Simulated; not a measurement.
# C3H11NSn at 2 levels of theory: results, times and hardware

C3H11NSn (SMILES CC[NH2+][SnH-][CH3]) has 16 atoms, and is taken here as neutral and with spin multiplicity 1. A run at the r²SCAN-D4/def2-SVP level (137 basis functions) needed 3.6 s, on 2 threads of an Arm Neoverse V1. Every run below took under ten seconds.

Neighbour distances include: Sn–N 2.44 Å, Sn–C 2.26 Å, C–N 1.46 Å, C–C 1.52 Å. Single points, run with an electronic-structure code. Hardware for each run: 2 threads of an Arm Neoverse V1.

| Method | Basis | Energy (hartree) | Wall time | Notes |
| --- | --- | --- | --- | --- |
| r²SCAN-D4 | def2-SVP (137 functions) | −389.81640 | 3.6 s | no search from other starts; core potential |
| HF | STO-3G (58 functions) | −6135.63316 | 0.62 s |  |

No ratio is drawn from the two times, since the runs differ in settings.

The r²SCAN-D4/def2-SVP run was launched with `dft run input.yaml --threads 2 --pin off --max-ram 4350MiB --events-out events.jsonl --progress --plain --runs-dir runs`.

Each time is the wall time of a single run on a host shared with other jobs, which makes it rough. The program was a development build of December 2026, and later builds may differ in speed. Unless noted, its times include a search for a lower state from other starts. Results belong to these settings; their convergence is not shown here.
